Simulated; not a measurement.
# What PBE and RPA@PBE cost for Ag6

Ag6 has 6 atoms, and is taken here with a charge of −1 and with spin multiplicity 2. A run at the RPA@PBE/def2-TZVPD level (240 basis functions) needed 62 s, on 4 threads of an Arm Neoverse N1, building on an earlier run. Every run below took under five minutes.

Neighbour distances: Ag–Ag 2.72 to 2.88 Å. Single points, computed with an electronic-structure code. Settings: def2-TZVPD (240 functions); unrestricted; no search from other starts; core potential; started from an earlier run. Each run used 4 threads of an Arm Neoverse N1.

| Method | Energy (hartree) | Correlation energy (hartree) | Wall time | Notes |
| --- | --- | --- | --- | --- |
| BLYP-D4 | −882.02369 | – | 18 s |  |
| PBE-D4 | −882.29073 | – | 16 s |  |
| r²SCAN-D4 | −882.49281 | – | 50 s | also forces |
| PBE0-D4 | −882.14591 | – | 39 s |  |
| ωB97M-V | −881.74344 | – | 2.0 min |  |
| MP2 | −879.81625 | −3.02537 | 61 s | no frozen orbitals |
| RPA@PBE | −880.52679 | −3.88625 | 62 s | no frozen orbitals |

No ratio to PBE-D4 is drawn for the higher levels, because of different settings or a start from an earlier run. ⟨S²⟩ of the unrestricted determinant reaches 0.90, against 0.75 for a pure spin state.

The RPA@PBE run was launched with `dft run in.yaml --threads 4 --pin off --events-out ev --progress --plain --max-ram 8704MiB`.

Times are wall-clock times, each measured once on a host shared with other jobs, which makes it rough. The times of the program are those of a development build of December 2026. The results hold for the settings shown, and need not be converged.
